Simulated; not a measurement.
# What PBE and CCSDT(Q) cost for AlGeSi

AlGeSi has 3 atoms, and is taken here as neutral and with spin multiplicity 2. A run at the CCSDT(Q)/cc-pVTZ level (111 basis functions) took 35 s, on one NVIDIA H100 GPU and 2 threads of an AMD EPYC 7R13 (Zen 3). Every run below took under a minute.

Neighbour distances: Ge–Si 2.30 Å, Al–Ge 2.51 Å, Al–Si 2.46 Å. Single points, computed with an electronic-structure code. Settings: cc-pVTZ (111 functions).

| Method | Energy (hartree) | Correlation energy (hartree) | Dipole (D) | Wall time | Hardware | Notes |
| --- | --- | --- | --- | --- | --- | --- |
| PBE | −2608.32574 | – | – | 7.0 s | 1 × NVIDIA H100 + 2 threads, AMD EPYC 7R13 (Zen 3) | unrestricted |
| revPBE | −2608.64998 | – | – | 17 s | 1 × NVIDIA H100 + 2 threads, AMD EPYC 7R13 (Zen 3) | unrestricted |
| r²SCAN | −2608.84933 | – | 1.07 | 8.0 s | 1 × NVIDIA H100 + 2 threads, AMD EPYC 7R13 (Zen 3) | unrestricted; also forces |
| HF | −2606.20292 | – | – | 38 s | 1 thread, AMD EPYC 7R13 (Zen 3) | unrestricted |
| B3LYP | −2608.99306 | – | – | 3.5 s | 1 × NVIDIA H100 + 2 threads, AMD EPYC 7R13 (Zen 3) | unrestricted |
| PBE0 | −2608.41648 | – | 1.11 | 5.5 s | 1 × NVIDIA H100 + 2 threads, AMD EPYC 7R13 (Zen 3) | unrestricted; also forces |
| ωB97M-V | −2608.76281 | – | 1.21 | 6.0 s | 1 × NVIDIA H100 + 2 threads, AMD EPYC 7R13 (Zen 3) | unrestricted; also forces |
| B2PLYP | −2608.26411 | – | – | 14 s | 1 × NVIDIA H100 + 2 threads, AMD EPYC 7R13 (Zen 3) | 24 frozen orbitals; unrestricted |
| RPA@PBE | −2606.62536 | −0.47167 | – | 8.5 s | 1 × NVIDIA H100 + 2 threads, AMD EPYC 7R13 (Zen 3) | 24 frozen orbitals; unrestricted |
| CCSD(T) | −2606.49631 | −0.30734 | – | 17 s | 1 × NVIDIA H100 + 2 threads, AMD EPYC 7R13 (Zen 3) | 24 frozen orbitals; restricted open-shell; also forces |
| CCSDT(Q) | −2606.50033 | −0.31136 | – | 35 s | 1 × NVIDIA H100 + 2 threads, AMD EPYC 7R13 (Zen 3) | 24 frozen orbitals; restricted open-shell |

No ratio to PBE is drawn for the higher levels, because of different settings or searches for a lower state. ⟨S²⟩ of the unrestricted determinant reaches 2.03, against 0.75 for a pure spin state. CCSDT(Q) lies 4.02 millihartree below CCSD(T). The T1 diagnostic reaches 0.066, so coupled cluster is less dependable here than usual.

Another geometry was used too. Neighbour distances: Ge–Si 2.25 Å, Al–Ge 2.74 Å, Al–Si 2.33 Å. Single points, run with an electronic-structure code. Hardware for each run: 1 thread of an Arm Neoverse V2.

| Method | Basis | Energy (hartree) | Correlation energy (hartree) | Wall time | Notes |
| --- | --- | --- | --- | --- | --- |
| PBE | cc-pVDZ (63 functions) | −2608.24173 | – | 20 s | unrestricted |
| MP2 | STO-3G (36 functions) | −2576.26873 | −0.06811 | 8.0 s | no frozen orbitals; unrestricted; also forces |
| MRCISD+Q(9,9) | cc-pVDZ (63 functions) | −2606.36626 | – | 26 s | frozen core; restricted open-shell |

No ratio to PBE/cc-pVDZ is drawn for MP2/STO-3G or MRCISD+Q(9,9)/cc-pVDZ, since the runs differ in settings. ⟨S²⟩ of the unrestricted determinant reaches 2.35, against 0.75 for a pure spin state.

The CCSDT(Q)/cc-pVTZ run was launched with `dft run in.yaml --threads 2 --pin off --events-out ev --progress --plain --max-ram 16896MiB --backend cuda --devices 0, --max-vram 18GiB`.

Times are wall-clock times, each measured once on a shared host, where other jobs can slow it. Other jobs may have used the GPU too. The times of the program are those of a development build of December 2026. Unless noted, its times include a search for a lower state from other starts. The results hold for the settings shown, and need not be converged.
